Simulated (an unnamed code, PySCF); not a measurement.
AlSiH5O6 at 9 levels of theory: results, times and hardware

AlSiH5O6 has 13 atoms, and is taken here as neutral and with spin multiplicity 1. A run at the CCSD(T)/def2-SVP level (145 basis functions) took 68 s in PySCF, on 4 threads of an AMD EPYC 9R45 (Zen 5).

Neighbour distances: Si–O 1.65 Å, Al–O 1.69 to 1.71 Å, O–H 0.96 to 0.97 Å. Single points, run with PySCF 2.14.0. Settings: density fitting. Hardware for each run: 4 threads of an AMD EPYC 9R45 (Zen 5).

Method     Basis                       Energy (hartree)  Correlation energy (hartree)  HOMO–LUMO gap (eV)  Dipole (D)  Wall time  Notes
PBE-D4     def2-TZVPP (340 functions)  −986.16224        –                             5.23                2.18        14 s
SVWN5      def2-TZVPP (340 functions)  −981.52628        –                             5.20                2.24        9.0 s
r²SCAN-D4  def2-TZVPP (340 functions)  −986.66040        –                             6.14                2.21        25 s
B3LYP-D4   def2-TZVPP (340 functions)  −986.97971        –                             7.23                2.23        11 s
PBE0-D4    def2-TZVPP (340 functions)  −986.20882        –                             7.85                2.22        11 s
ωB97M-V    def2-TZVPP (340 functions)  −986.77155        –                             11.89               2.23        52 s
PBE-QIDH   def2-TZVPP (340 functions)  −985.98234        –                             –                   –           9.3 s      16 frozen orbitals
MP2        def2-TZVPP (340 functions)  −985.22272        −1.62259                      –                   –           3.9 s      16 frozen orbitals
CCSD(T)    def2-SVP (145 functions)    −984.12267        −1.31585                      –                   –           68 s       16 frozen orbitals

At the same numerical settings on the same kind of machine, ωB97M-V/def2-TZVPP took about 3.8 times as long as PBE-D4/def2-TZVPP, PBE-QIDH/def2-TZVPP about 0.67 times and MP2/def2-TZVPP about 0.28 times. A ratio under one can come from fewer iterations or a quieter host. No ratio to PBE-D4/def2-TZVPP is drawn for CCSD(T)/def2-SVP, since the runs differ in settings.

Neighbour distances: Si–O 1.65 Å, Al–O 1.69 to 1.71 Å, O–H 0.96 to 0.97 Å. Single points, computed with the unnamed code. Settings: def2-TZVPP. Each one ran with 8 threads of an Intel Xeon 6975P-C (Granite Rapids).

Method     Energy (hartree)  Dipole (D)  Notes
PBE-D4     −986.16207        2.19        also forces
r²SCAN-D4  −986.66025        2.21        also forces
B3LYP-D4   −986.97959        2.24        also forces
PBE-QIDH   −985.98249        –
MP2        −985.22314        –
CCSD(T)    −985.29223        –

The CCSD(T)/def2-SVP run was launched with:
    python input.py

Each time is the wall time of a single run on a host shared with other jobs, which makes it rough. The results hold for the settings shown, and need not be converged.
